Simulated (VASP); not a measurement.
Timings for NaCaAs: PBE and r²SCAN

The system is a crystal of composition NaCaAs. A run at the r²SCAN level (3 atoms, 8×8×8 k mesh) finished in 3.2 min in VASP, with 1 MPI rank on an Intel Xeon Platinum 8375C (Ice Lake). Every run below took under five minutes.

Cell: 3 atoms, space group F-43m, edges of 4.894 Å, angles of 60°, 27.63 Å³ per atom. Single points with fields on a grid, run with VASP 6.6.1. Settings: no spin polarisation.

Method  Basis                           k mesh  Gap (eV)  Pressure (GPa)  Wall time  Hardware
PBE     PAW (As, Ca_sv, Na_pv), 500 eV  4×4×4   1.65      0.6             12 s       1 MPI rank, AMD EPYC 7R13 (Zen 3)
r²SCAN  PAW (As, Ca_sv, Na_pv), 550 eV  8×8×8   2.14      0.0             3.2 min    1 MPI rank, Intel Xeon Platinum 8375C (Ice Lake)

No ratio is drawn from the two times, since the runs differ in hardware and settings. The time of r²SCAN includes a first step with PBE, which took 45 s. A busy host probably lengthened the run of PBE.

Each step of the r²SCAN run was launched with:
    mpirun -np 1 vasp_std > vasp.out

Each time is the wall time of a single run on a shared host, where other jobs can slow it. Gaps are read on the k mesh, which can miss the band edges. The results hold for the settings shown, and need not be converged.
